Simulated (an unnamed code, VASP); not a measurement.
ScGe at 2 levels of theory: results, times and hardware

The system is a crystal of composition ScGe. A run at the r²SCAN level (2 atoms, 11×11×11 k mesh) finished in 2.3 min in VASP, with 1 MPI rank on an AMD EPYC 7R13 (Zen 3).

Starting cell: 2 atoms, space group Fm-3m, edges of 3.908 Å, angles of 60°, 21.09 Å³ per atom. Relaxation of cell and atoms, run with the unnamed code. Further output: fields on a grid. Settings: plane waves to 420 eV with PAW; an 18×18×18 k mesh; no spin polarisation; PBE on 1 thread of an Arm Neoverse N1. Result: relaxed volume 21.16 Å³/atom, no gap.

Another cell: 2 atoms, space group Fm-3m, edges of 3.798 Å, angles of 60°, 19.37 Å³ per atom. Single point, run with VASP 6.6.1. Settings: plane waves to 550 eV with PAW (Ge_d, Sc_sv); an 11×11×11 k mesh; no spin polarisation. r²SCAN took 2.3 min with 1 MPI rank on an AMD EPYC 7R13 (Zen 3). Result: no gap, pressure 7.8 GPa.

The time of r²SCAN includes a first step with PBE, which took 26 s.

Each step of the r²SCAN run was launched with:
    mpirun -np 1 vasp_std > vasp.out

Each time is the wall time of a single run on a host shared with other jobs, which makes it rough. The unnamed code was a development build of December 2026. Results belong to these settings; their convergence is not shown here.
